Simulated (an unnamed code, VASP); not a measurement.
# The cost of calculations on ScTaN

The system is a crystal of composition ScTaN. A run at the HSE06 level (6 atoms, 8×8×2 k mesh) needed 3.0 min in the unnamed code, on one NVIDIA H100 GPU and 2 threads of an AMD EPYC 7R13 (Zen 3).

Cell: 6 atoms, space group P-3m1, edges of 3.085, 3.085 and 10.340 Å, angles of 90°, 90° and 120°, 14.20 Å³ per atom. Single points with forces and stress, run with the unnamed code. Settings: no spin polarisation.

| Method | Basis | k mesh | Gap (eV) | Pressure (GPa) | Largest force (eV/Å) | Wall time | Hardware | Notes |
| --- | --- | --- | --- | --- | --- | --- | --- | --- |
| PBE | PAW, 420 eV | 10×10×3 | none | −0.5 | 0.025 | 16 s | 2 threads, Arm Neoverse V1 | also bands on a path, fields on a grid and band characters |
| r²SCAN | PAW, 500 eV | 10×10×3 | none | −2.5 | 0.126 | 29 s | 2 threads, Arm Neoverse V1 | also bands on a path, fields on a grid and band characters |
| HSE06 | PAW, 420 eV | 8×8×2 | none | −3.8 | 0.228 | 3.0 min | 1 × NVIDIA H100 + 2 threads, AMD EPYC 7R13 (Zen 3) | also bands on a path and fields on a grid |
| PBE0 | PAW, 420 eV | 8×8×2 | none | −3.9 | 0.304 | 59 s | 1 × NVIDIA H100 + 2 threads, AMD EPYC 7R13 (Zen 3) |  |

No ratio to PBE is drawn for r²SCAN, HSE06 or PBE0, since the runs differ in hardware or settings.

The starting cell is the same as above. Relaxations of cell and atoms, run with VASP 6.6.1. Settings: a 10×10×3 k mesh; no spin polarisation.

| Method | Basis | Relaxed volume (Å³/atom) | Gap (eV) | Hardware |
| --- | --- | --- | --- | --- |
| LDA | PAW (N, Sc_sv, Ta_sv_GW), 700 eV | 13.46 | none | 1 MPI rank, Intel Xeon 6975P-C (Granite Rapids) |
| r²SCAN | PAW (N, Sc_sv, Ta_pv), 600 eV | 14.09 | none | 1 MPI rank, Intel Xeon |

Each step of the r²SCAN (VASP) run was launched with `mpirun -np 1 vasp_std > vasp.out`.

Each time is the wall time of a single run on a shared host, where other jobs can slow it. Other jobs may have used the GPU too. The times of the unnamed code are those of a development build of December 2026. The results hold for the settings shown, and need not be converged.
